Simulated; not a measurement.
# C3H8Al at 2 levels of theory: results, times and hardware

C3H8Al has 12 atoms, and is taken here as neutral and with spin multiplicity 2. A run at the r²SCAN-D4/def2-SVP level (100 basis functions) finished in 6.6 s, on 2 threads of an AMD EPYC (Zen 3). Every run below took under ten seconds.

Neighbour distances: Al–C 2.06 to 2.13 Å, C–C 1.48 to 1.50 Å, Al–H 1.54 to 1.55 Å, C–H 1.09 Å. Single points, run with an electronic-structure code. Settings: unrestricted. Each one ran with 2 threads of an AMD EPYC (Zen 3).
- r²SCAN-D4 (def2-SVP, 100 functions; no search from other starts): 6.6 s; energy −361.22903 hartree
- HF (STO-3G, 32 functions): 0.88 s; energy −355.81852 hartree

No ratio is drawn from the two times, since the runs differ in settings.

The r²SCAN-D4/def2-SVP run was launched with `dft run input.yaml --threads 2 --pin off --max-ram 4350MiB --events-out events.jsonl --progress --plain --runs-dir runs`.

Times are wall-clock times, each measured once on a host shared with other jobs, which makes it rough. The program was a development build of December 2026, and later builds may differ in speed. Unless noted, its times include a search for a lower state from other starts. Results belong to these settings; their convergence is not shown here.
